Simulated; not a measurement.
# Timings for SiN3H: HF and r²SCAN

SiN3H (SMILES N=[si]1nn1) has 5 atoms, and is taken here as neutral and with spin multiplicity 1. A run at the r²SCAN-D4/def2-SVP level (65 basis functions) finished in 1.8 s, on 1 thread of an Arm Neoverse V1. Every run below took under ten seconds.

Neighbour distances: Si–N 1.61 to 1.74 Å, N–N 1.28 Å, N–H 1.01 Å. Single points, run with an electronic-structure code. Each run used 1 thread of an Arm Neoverse V1.

| Method | Basis | Energy (hartree) | Wall time | Notes |
| --- | --- | --- | --- | --- |
| r²SCAN-D4 | def2-SVP (65 functions) | −453.87702 | 1.8 s | no search from other starts |
| HF | STO-3G (25 functions) | −447.19549 | 0.12 s |  |

No ratio is drawn from the two times, since the runs differ in settings.

The r²SCAN-D4/def2-SVP run was launched with `dft run input.yaml --threads 1 --pin off --max-ram 2610MiB --events-out events.jsonl --progress --plain --runs-dir runs`.

Each time is the wall time of a single run on a shared host, where other jobs can slow it. The program was a development build of December 2026, and later builds may differ in speed. Unless noted, its times include a search for a lower state from other starts. Results belong to these settings; their convergence is not shown here.
